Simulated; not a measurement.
# Timings for MnSe: PBE and r²SCAN

The system is a crystal of composition MnSe. A relaxation of cell and atoms at the r²SCAN level (4 atoms, 9×9×4 k mesh) took 6.3 min, on 1 thread of an Arm Neoverse V2. Every run below took under ten minutes.

Starting cell: 4 atoms, space group P6_3mc, edges of 4.198, 4.198 and 6.805 Å, angles of 90°, 90° and 120°, 25.96 Å³ per atom. Relaxations of cell and atoms, run with an electronic-structure code. Further output: populations. Settings: spin-polarised.
- PBE (plane waves to 420 eV with PAW; 6×6×4 mesh): 2.1 min on 1 thread of an Arm Neoverse V1; relaxed volume 25.03 Å³/atom, gap 0.88 eV
- r²SCAN (plane waves to 500 eV with PAW; 9×9×4 mesh): 6.3 min on 1 thread of an Arm Neoverse V2; relaxed volume 25.32 Å³/atom, gap 1.79 eV

No cost ratio is given, since the runs differ in hardware and settings.

The r²SCAN run was launched with `dft run input.yaml --threads 1 --pin off --max-ram 2560MiB --backend cpu --events-out ev --progress --plain --runs-dir out`.

Each time is the wall time of a single run on a host shared with other jobs, which makes it rough. The times of the program are those of a development build of December 2026. With spin, its times can include a search for a lower state. Gaps are read on the k mesh, which can miss the band edges. Some runs may not have reached the lowest state. The results hold for the settings shown, and need not be converged.
